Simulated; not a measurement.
# Ga2SnO: results and run times by method

The system is a crystal of composition Ga2SnO. A run at the r²SCAN level (8 atoms, 8×8×8 k mesh) needed 35 s, on 1 thread of an Intel Xeon 6975P-C (Granite Rapids).

Cell: 8 atoms, space group I4/mcm, edges of 5.973 Å, angles of 103.7°, 103.7° and 121.8°, 19.79 Å³ per atom. Single points with forces and stress, computed with an electronic-structure code. Settings: an 8×8×8 k mesh; no spin polarisation. Each run used 1 thread of an Intel Xeon 6975P-C (Granite Rapids).

| Method | Basis | Gap (eV) | Pressure (GPa) | Largest force (eV/Å) | Wall time | Notes |
| --- | --- | --- | --- | --- | --- | --- |
| PBE | PAW, 420 eV | none | 0.0 | 0.001 | 2.1 min | also bands on a path, DOS, Bader charges, populations and fields on a grid |
| r²SCAN | PAW, 500 eV | none | −3.1 | 0.304 | 35 s |  |

No cost ratio is given, since the runs differ in settings.

The r²SCAN run was launched with `dft run input.yaml --threads 1 --pin off --max-ram 2560MiB --backend cpu --events-out ev --progress --plain --runs-dir out`.

Each time is the wall time of a single run on a host shared with other jobs, which makes it rough. The program was a development build of December 2026, and later builds may differ in speed. The results hold for the settings shown, and need not be converged.
